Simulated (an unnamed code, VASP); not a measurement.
# Mg33S32 at 2 levels of theory: results, times and hardware

The system is a supercell of composition Mg33S32. A run at the HSE06 level (65 atoms, 1×1×1 shifted k mesh) took 45 s in the unnamed code, on one NVIDIA H100 GPU and 4 threads of an AMD EPYC 7R13 (Zen 3).

Cell: 65 atoms, edges of 11.303 Å, angles of 90°, 22.22 Å³ per atom. Single point with forces, populations and analysis of states, run with the unnamed code. Settings: plane waves to 420 eV with PAW; a 1×1×1 shifted k mesh; no spin polarisation; symmetry off. HSE06 took 45 s on one NVIDIA H100 GPU and 4 threads of an AMD EPYC 7R13 (Zen 3). Result: largest force 0.125 eV/Å.

At one k point in this cell, the results of HSE06 may be off.

The cell is the same as above. Single point with forces, stress, populations and fields on a grid, computed with VASP 6.6.1. Settings: plane waves to 400 eV with PAW (Mg, S); a 1×1×1 shifted k mesh; spin-polarised; symmetry off; PBEsol, with 1 MPI rank on an Intel Xeon Platinum 8259CL (Cascade Lake). Result: pressure 0.6 GPa, largest force 0.036 eV/Å.

The HSE06 run was launched with `dft run in.yaml --threads 4 --pin off --max-ram 42750MiB --runs-dir r --events-out ev --progress --plain --backend cuda --devices 0, --max-vram 37GiB`.

Each time is the wall time of a single run on a host shared with other jobs, which makes it rough. Other jobs may have used the GPU too. The times of the unnamed code are those of a development build of December 2026. Results belong to these settings; their convergence is not shown here.
